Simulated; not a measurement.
# Timings for C3H4BFN2: HF and r²SCAN

C3H4BFN2 (SMILES Bc1nc[nH]c1F) has 11 atoms, and is taken here as neutral and with spin multiplicity 1. A run at the r²SCAN-D4/def2-SVP level (118 basis functions) finished in 1.4 s, on 2 threads of an Intel Xeon 6975P-C (Granite Rapids).

Neighbour distances include: C–F 1.33 Å, C–N 1.29 to 1.38 Å, C–C 1.38 Å, B–C 1.53 Å. Single points, run with an electronic-structure code. Hardware for each run: 2 threads of an Intel Xeon 6975P-C (Granite Rapids).
- r²SCAN-D4 (def2-SVP, 118 functions; no search from other starts): 1.4 s; energy −350.44281 hartree, HOMO–LUMO gap 4.25 eV
- HF (STO-3G, 39 functions): 0.18 s; energy −344.40272 hartree

No ratio is drawn from the two times, since the runs differ in settings.

The r²SCAN-D4/def2-SVP run was launched with `dft run input.yaml --threads 2 --pin off --max-ram 5220MiB --events-out events.jsonl --progress --plain --runs-dir runs`.

Each time is the wall time of a single run on a shared host, where other jobs can slow it. The program was a development build of December 2026, and later builds may differ in speed. Unless noted, its times include a search for a lower state from other starts. Results belong to these settings; their convergence is not shown here.
